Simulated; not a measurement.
# Timings for Cs3H4: PBE, PBE0 and more

Cs3H4 has 7 atoms, and is taken here with a charge of −1 and with spin multiplicity 3, which need not be its ground state. A run at the PBE0-D4/def2-TZVPD level (132 basis functions) needed 10 s, on 4 threads of an AMD EPYC 7B13 (Zen 3). Every run below took under a minute.

Neighbour distances: Cs–Cs 4.09 to 4.42 Å, Cs–H 2.82 to 3.36 Å, H–H 0.75 Å. Single points, run with an electronic-structure code. Settings: def2-TZVPD (132 functions); unrestricted; no search from other starts; core potential. Each run used 4 threads of an AMD EPYC 7B13 (Zen 3).

| Method | Energy (hartree) | Wall time | Notes |
| --- | --- | --- | --- |
| PBE-D4 | −62.83786 | 5.5 s | started from an earlier run |
| r²SCAN-D4 | −62.83795 | 16 s | started from an earlier run |
| PBE0-D4 | −62.81653 | 10 s |  |

No ratio to PBE-D4 is drawn for r²SCAN-D4 or PBE0-D4, because of different settings or a start from an earlier run. The highest filled level lies above zero in at least one run, where the extra charge is then held only by the finite basis.

The PBE0-D4 run was launched with `dft run in.yaml --threads 4 --pin off --events-out ev --progress --plain --max-ram 3916MiB`.

Times are wall-clock times, each measured once on a host shared with other jobs, which makes it rough. The program was a development build of December 2026, and later builds may differ in speed. The results hold for the settings shown, and need not be converged.
